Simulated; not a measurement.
How long does CCSD(T) take for Mg5Zn?

Mg5Zn has 6 atoms, and is taken here with a charge of −1 and with spin multiplicity 2. A run at the CCSD(T)/def2-SVPD level (139 basis functions) finished in 2.7 min, on 4 threads of an Intel Xeon Platinum 8581C (Emerald Rapids), building on an earlier run. Every run below took under five minutes.

Neighbour distances: Mg–Zn 2.81 to 2.90 Å, Mg–Mg 3.10 to 3.16 Å. Single points, computed with an electronic-structure code. Settings: unrestricted; no search from other starts. Each one ran with 4 threads of an Intel Xeon Platinum 8581C (Emerald Rapids).

Method   Basis                       Energy (hartree)  Correlation energy (hartree)  Wall time  Notes
PBE      def2-TZVPD (226 functions)  −2778.97707       –                             5.5 s      started from an earlier run; also forces
revPBE   def2-TZVPD (226 functions)  −2779.51172       –                             5.5 s      started from an earlier run
B97M-V   def2-TZVPD (226 functions)  −2779.25335       –                             16 s       started from an earlier run
r²SCAN   def2-TZVPD (226 functions)  −2779.68902       –                             31 s       started from an earlier run
PBE0     def2-TZVPD (226 functions)  −2779.06916       –                             19 s       started from an earlier run
ωB97X-V  def2-TZVPD (226 functions)  −2779.43400       –                             29 s       started from an earlier run
PBE0-DH  cc-pVDZ (133 functions)     −2778.90599       –                             13 s       10 frozen orbitals
MP2      def2-TZVPD (226 functions)  −2777.24611       −1.41941                      29 s       14 frozen orbitals; started from an earlier run
CCSD(T)  def2-SVPD (139 functions)   −2775.81054       −0.57857                      2.7 min    14 frozen orbitals; started from an earlier run

No ratio to PBE/def2-TZVPD is drawn for the higher levels, since the runs differ in settings. ⟨S²⟩ of the unrestricted determinant reaches 2.51, against 0.75 for a pure spin state. The T1 diagnostic reaches 0.063, so coupled cluster is less dependable here than usual.

The CCSD(T)/def2-SVPD run was launched with:
    dft run in.yaml --threads 4 --pin off --events-out ev --progress --plain --max-ram 4787MiB

Times are wall-clock times, each measured once on a host shared with other jobs, which makes it rough. The times of the program are those of a development build of December 2026. Results belong to these settings; their convergence is not shown here.
